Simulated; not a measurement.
# GaSi2PH6: results and run times by method

GaSi2PH6 has 10 atoms, and is taken here as neutral and with spin multiplicity 1. A run at the r²SCAN-D4/def2-SVP level (116 basis functions) needed 3.3 s, on 2 threads of an Arm Neoverse V2. Every run below took under ten seconds.

Neighbour distances: Ga–Si 2.63 Å, Si–P 2.21 to 2.31 Å, P–H 1.42 Å, Si–H 1.46 to 1.49 Å. Single points, run with an electronic-structure code. Hardware for each run: 2 threads of an Arm Neoverse V2.

| Method | Basis | Energy (hartree) | HOMO–LUMO gap (eV) | Wall time | Notes |
| --- | --- | --- | --- | --- | --- |
| r²SCAN-D4 | def2-SVP (116 functions) | −2848.15920 | 2.49 | 3.3 s | no search from other starts |
| HF | STO-3G (51 functions) | −2812.40635 | – | 2.2 s |  |

No cost ratio is given, since the runs differ in settings.

The r²SCAN-D4/def2-SVP run was launched with `dft run input.yaml --threads 2 --pin off --max-ram 4350MiB --events-out events.jsonl --progress --plain --runs-dir runs`.

Times are wall-clock times, each measured once on a shared host, where other jobs can slow it. The times of the program are those of a development build of December 2026. Unless noted, its times include a search for a lower state from other starts. Results belong to these settings; their convergence is not shown here.
